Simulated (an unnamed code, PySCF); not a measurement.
# How long does CCSD(T) take for C6H10O?

C6H10O (SMILES CC1CCC(=O)C1) has 17 atoms, and is taken here as neutral and with spin multiplicity 1. A run at the CCSD(T)/def2-SVP level (148 basis functions) took 66 s in the unnamed code, on 2 threads of an Arm Neoverse V2.

Neighbour distances: C–O 1.20 Å, C–C 1.51 to 1.53 Å, C–H 1.09 to 1.10 Å. TDDFT calculations with polarisability, run with PySCF 2.14.0 (with in-house routines). Settings: def2-SVPD (223 functions); density fitting. Hardware for each run: 1 thread of an Arm Neoverse N1.

| Method | Lowest singlet excitation (eV) | HOMO–LUMO gap (eV) | Notes |
| --- | --- | --- | --- |
| OLYP | 4.11 | 3.90 | 3 singlets; Tamm–Dancoff |
| PBE0 | 4.28 | 6.51 | 6 singlets and 2 triplets |

Another geometry was used too. Neighbour distances: C–O 1.20 Å, C–C 1.52 to 1.54 Å, C–H 1.10 to 1.11 Å. Single points, computed with the unnamed code. Each run used 2 threads of an Arm Neoverse V2.

| Method | Basis | Energy (hartree) | Correlation energy (hartree) | Wall time | Notes |
| --- | --- | --- | --- | --- | --- |
| MP2 | def2-TZVPP (357 functions) | −309.25444 | −1.23702 | 21 s | 7 frozen orbitals |
| CCSD(T) | def2-SVP (148 functions) | −308.78570 | −1.11260 | 66 s | 7 frozen orbitals |

No cost ratio is given, since the runs differ in settings.

Neighbour distances: C–O 1.20 Å, C–C 1.51 to 1.53 Å, C–H 1.09 to 1.10 Å. Single point, computed with the unnamed code. Settings: def2-SVP (148 functions); no search from other starts. r²SCAN-D4 took 3.3 s on 2 threads of an Arm Neoverse V2. Result: energy −309.47836 hartree, HOMO–LUMO gap 4.40 eV.

The CCSD(T)/def2-SVP run was launched with `dft run input.yaml --threads 2 --pin off --max-ram 5220MiB --events-out events.jsonl --progress --plain --runs-dir runs`.

Times are wall-clock times, each measured once on a shared host, where other jobs can slow it. The unnamed code was a development build of December 2026, and later builds may differ in speed. Unless noted, its times include a search for a lower state from other starts. The results hold for the settings shown, and need not be converged.
